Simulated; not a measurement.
# CoN2 at 8 levels of theory: results, times and hardware

CoN2 has 3 atoms, and is taken here with a charge of +1 and with spin multiplicity 5, which need not be its ground state. A run at the RPA@PBE/def2-SVP level (59 basis functions) needed 14 s, on 1 thread of an AMD EPYC 7R13 (Zen 3).

Neighbour distances: Co–N 1.62 Å. Single points, run with an electronic-structure code. Settings: def2-SVP (59 functions); unrestricted. Each one ran with 1 thread of an AMD EPYC 7R13 (Zen 3).

| Method | Energy (hartree) | Correlation energy (hartree) | Wall time | Notes |
| --- | --- | --- | --- | --- |
| PBE | −1491.12500 | – | 9.5 s |  |
| r²SCAN | −1491.38477 | – | 20 s | also forces |
| HF | −1489.47919 | – | 13 s |  |
| B3LYP | −1491.45501 | – | 13 s |  |
| PBE0 | −1491.05060 | – | 20 s | also forces |
| r²SCAN0 | −1491.27394 | – | 1.7 min |  |
| B2PLYP | −1490.98146 | – | 54 s | 11 frozen orbitals |
| RPA@PBE | −1490.18972 | −1.06789 | 14 s | 11 frozen orbitals |

No ratio to PBE is drawn for the higher levels, because of different settings or searches for a lower state. ⟨S²⟩ of the unrestricted determinant reaches 7.72, against 6.00 for a pure spin state.

The RPA@PBE run was launched with `dft run in.yaml --threads 1 --pin off --events-out ev --progress --plain --max-ram 4096MiB --backend cpu`.

Times are wall-clock times, each measured once on a shared host, where other jobs can slow it. The program was a development build of December 2026, and later builds may differ in speed. Unless noted, its times include a search for a lower state from other starts. The results hold for the settings shown, and need not be converged.
